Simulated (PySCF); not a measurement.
# Timings for C6H9ClO2: PBE0 and B3LYP

C6H9ClO2 (SMILES CCC(=CC(=O)Cl)OC) has 18 atoms, and is taken here as neutral and with spin multiplicity 1. An NMR calculation at the B3LYP/pcSseg-1 level (205 basis functions) needed 29 s in PySCF, on 1 thread of an Arm Neoverse V2. Every run below took under a minute.

Neighbour distances: C–Cl 1.82 Å, C–O 1.19 to 1.41 Å, C–C 1.36 to 1.52 Å, C–H 1.09 to 1.10 Å. NMR calculations, run with PySCF 2.14.0 (with in-house routines). Settings: pcSseg-1 (205 functions); density fitting. Each one ran with 1 thread of an Arm Neoverse V2.

| Method | Mean C shielding (ppm) | Mean H shielding (ppm) | HOMO–LUMO gap (eV) | Wall time | Notes |
| --- | --- | --- | --- | --- | --- |
| B3LYP | 89.0 | 28.78 | 5.41 | 29 s |  |
| PBE0 | 93.6 | 28.49 | 5.72 | 31 s | continuum solvent, dichloromethane |

No cost ratio is given, since the runs differ in settings.

Times are wall-clock times, each measured once on a host shared with other jobs, which makes it rough. The results hold for the settings shown, and need not be converged.
